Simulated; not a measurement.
# Timings for Be2Ru: PBE and r²SCAN

The system is a crystal of composition Be2Ru. A relaxation of cell and atoms at the r²SCAN level (6 atoms, 10×10×10 k mesh) finished in 21 s, on 1 thread of a virtual AMD Turin (Zen 5). Every run below took under a minute.

Starting cell: 6 atoms, space group Fd-3m, edges of 4.329 Å, angles of 60°, 9.56 Å³ per atom. Relaxations of cell and atoms, computed with an electronic-structure code. Settings: a 10×10×10 k mesh; no spin polarisation.

| Method | Basis | Relaxed volume (Å³/atom) | Gap (eV) | Wall time | Hardware |
| --- | --- | --- | --- | --- | --- |
| PBE | PAW, 420 eV | 9.56 | none | 6.2 s | 1 thread, Intel Xeon 6975P-C (Granite Rapids) |
| r²SCAN | PAW, 500 eV | 9.45 | none | 21 s | 1 thread, virtual AMD Turin (Zen 5) |

No ratio is drawn from the two times, since the runs differ in hardware and settings.

The r²SCAN run was launched with `dft run input.yaml --threads 1 --pin off --max-ram 3072MiB --backend cpu --events-out ev --progress --plain --runs-dir out`.

Each time is the wall time of a single run on a host shared with other jobs, which makes it rough. The program was a development build of December 2026, and later builds may differ in speed. Results belong to these settings; their convergence is not shown here.
